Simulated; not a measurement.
# Timings for NiHg5Te4Cl4: PBE, HSE06 and more

NiHg5Te4Cl4 has 14 atoms, and is taken here with a charge of +1 and with spin multiplicity 2. A run at the HSE06-D4/def2-TZVP level (608 basis functions) finished in 26 s, on one NVIDIA H100 GPU and 2 threads of an AMD EPYC 7R13 (Zen 3), building on an earlier run. Every run below took under a minute.

Neighbour distances: Hg–Te 2.72 to 3.06 Å, Hg–Cl 2.39 to 2.92 Å, Ni–Te 2.54 to 2.57 Å, Ni–Cl 2.19 Å. Single points, computed with an electronic-structure code. Settings: def2-TZVP (608 functions); unrestricted; no search from other starts; density fitting; core potential. Hardware for each run: one NVIDIA H100 GPU and 2 threads of an AMD EPYC 7R13 (Zen 3).

| Method | Energy (hartree) | Wall time | Notes |
| --- | --- | --- | --- |
| PBE-D4 | −5188.17716 | 10 s | started from an earlier run |
| revPBE-D4 | −5189.16596 | 11 s | started from an earlier run |
| r²SCAN-D4 | −5189.59746 | 13 s | started from an earlier run |
| HSE06-D4 | −5188.09663 | 26 s | started from an earlier run |
| PBE0-D4 | −5188.13869 | 21 s |  |
| ωB97M-V | −5188.20153 | 49 s | started from an earlier run |

No ratio to PBE-D4 is drawn for the higher levels, because of different settings or a start from an earlier run. ⟨S²⟩ of the unrestricted determinant reaches 1.76, against 0.75 for a pure spin state.

The HSE06-D4 run was launched with `dft run in.yaml --threads 2 --pin off --events-out ev --progress --plain --max-ram 31744MiB --backend cuda --devices 0, --max-vram 18GiB`.

Times are wall-clock times, each measured once on a host shared with other jobs, which makes it rough. Other jobs may have used the GPU too. The times of the program are those of a development build of December 2026. The results hold for the settings shown, and need not be converged.
